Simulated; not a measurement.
# The cost of calculations on GdFe5

The system is a crystal of composition GdFe5. A relaxation of cell and atoms at the r²SCAN level (6 atoms, 9×9×10 k mesh) finished in 3.9 min, on 4 threads of an Arm Neoverse V2. Every run below took under five minutes.

Starting cell: 6 atoms, space group P6/mmm, edges of 5.043, 5.043 and 3.938 Å, angles of 90°, 90° and 120°, 14.46 Å³ per atom. Relaxations of cell and atoms, run with an electronic-structure code. Further output: populations. Settings: a 9×9×10 k mesh; spin-polarised.

| Method | Basis | Relaxed volume (Å³/atom) | Gap (eV) | Net moment (μB) | Wall time | Hardware |
| --- | --- | --- | --- | --- | --- | --- |
| PBE | PAW, 420 eV | 14.38 | none | 2.81 | 4.2 min | 1 thread, Intel Xeon Platinum 8488C (Sapphire Rapids) |
| r²SCAN | PAW, 500 eV | 15.09 | none | 5.07 | 3.9 min | 4 threads, Arm Neoverse V2 |

No ratio is drawn from the two times, since the runs differ in hardware and settings.

The r²SCAN run was launched with `dft run input.yaml --threads 4 --pin off --max-ram 8192MiB --backend cpu --events-out ev --progress --plain --runs-dir out`.

Each time is the wall time of a single run on a host shared with other jobs, which makes it rough. The times of the program are those of a development build of December 2026. With spin, its times can include a search for a lower state. Some runs may not have reached the lowest state. Results belong to these settings; their convergence is not shown here.
